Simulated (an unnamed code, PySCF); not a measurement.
# C5H7F3Si at 5 levels of theory: results, times and hardware

C5H7F3Si (SMILES FC(F)C1=CC[SiH](F)C1) has 16 atoms, and is taken here as neutral and with spin multiplicity 1. A run at the CCSD(T)/def2-SVP level (165 basis functions) took 97 s in the unnamed code, on 4 threads of an Arm Neoverse V1.

Neighbour distances include: Si–F 1.63 Å, Si–C 1.88 to 1.89 Å, C–F 1.36 Å, C–C 1.34 to 1.51 Å. Single points, run with the unnamed code. Hardware for each run: 4 threads of an Arm Neoverse V1.

| Method | Basis | Energy (hartree) | Correlation energy (hartree) | HOMO–LUMO gap (eV) | Dipole (D) | Wall time | Notes |
| --- | --- | --- | --- | --- | --- | --- | --- |
| PBE0 | def2-SVPD (249 functions) | −782.76116 | – | 7.40 | 2.71 | 13 s | also forces |
| MP2 | def2-TZVPP (388 functions) | −782.62127 | −1.67284 | – | – | 22 s | 13 frozen orbitals |
| CCSD(T) | def2-SVP (165 functions) | −781.65920 | −1.40860 | – | – | 97 s | 13 frozen orbitals |

No ratio to PBE0/def2-SVPD is drawn for MP2/def2-TZVPP or CCSD(T)/def2-SVP, since the runs differ in settings.

Another geometry was used too. Neighbour distances include: Si–F 1.62 Å, Si–C 1.90 Å, C–F 1.35 to 1.36 Å, C–C 1.33 to 1.50 Å. NMR calculations with field gradients, run with PySCF 2.14.0 (with in-house routines). Settings: density fitting. Each run used 1 thread of an Intel Xeon at 2.5 GHz.

| Method | Basis | Mean C shielding (ppm) | Mean H shielding (ppm) | HOMO–LUMO gap (eV) |
| --- | --- | --- | --- | --- |
| revPBE | pcseg-1 (165 functions) | 102.9 | 28.06 | 5.40 |
| PBE0 | pcSseg-1 (195 functions) | 97.8 | 28.00 | 7.55 |

Another geometry was used too. Neighbour distances include: Si–F 1.62 Å, Si–C 1.90 to 1.91 Å, C–F 1.36 Å, C–C 1.33 to 1.50 Å. Single point, run with the unnamed code. Settings: def2-SVP (165 functions); no search from other starts. r²SCAN-D4 took 2.9 s on 4 threads of an Arm Neoverse V1. Result: energy −783.08966 hartree.

The CCSD(T)/def2-SVP run was launched with `dft run input.yaml --threads 4 --pin off --max-ram 7830MiB --events-out events.jsonl --progress --plain --runs-dir runs`.

Each time is the wall time of a single run on a host shared with other jobs, which makes it rough. The unnamed code was a development build of December 2026, and later builds may differ in speed. Unless noted, its times include a search for a lower state from other starts. Results belong to these settings; their convergence is not shown here.
